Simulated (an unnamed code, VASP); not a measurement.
Mg32Ge3Si13: results and run times by method

The system is a periodic cell of composition Mg32Ge3Si13. A run at the r²SCAN level (96 atoms, 1×1×1 shifted k mesh) needed 17 s in the unnamed code, on one NVIDIA H100 GPU and 11 threads of an AMD EPYC 7R13 (Zen 3).

Cell: 96 atoms, space group Pm, edges of 12.666 Å, angles of 90°, 21.17 Å³ per atom. Single point with forces, populations and analysis of states, computed with the unnamed code. Settings: plane waves to 500 eV with PAW; a 1×1×1 shifted k mesh; no spin polarisation; symmetry off. r²SCAN took 17 s on one NVIDIA H100 GPU and 11 threads of an AMD EPYC 7R13 (Zen 3). Result: gap 0.91 eV, largest force 0.025 eV/Å.

The cell is the same as above. Single point with forces and stress, computed with VASP 6.6.1. Settings: plane waves to 550 eV with PAW (Ge_d, Mg, Si); a 1×1×1 shifted k mesh; no spin polarisation; symmetry off; PBEsol. Result: pressure −0.1 GPa, largest force 0.015 eV/Å.

The r²SCAN run was launched with:
    dft run in.yaml --threads 11 --pin off --max-ram 161500MiB --runs-dir r --events-out ev --progress --plain --backend cuda --devices 0, --max-vram 75GiB

Each time is the wall time of a single run on a host shared with other jobs, which makes it rough. Other jobs may have used the GPU too. The times of the unnamed code are those of a development build of December 2026. Gaps are read on the k mesh, which can miss the band edges. The results hold for the settings shown, and need not be converged.
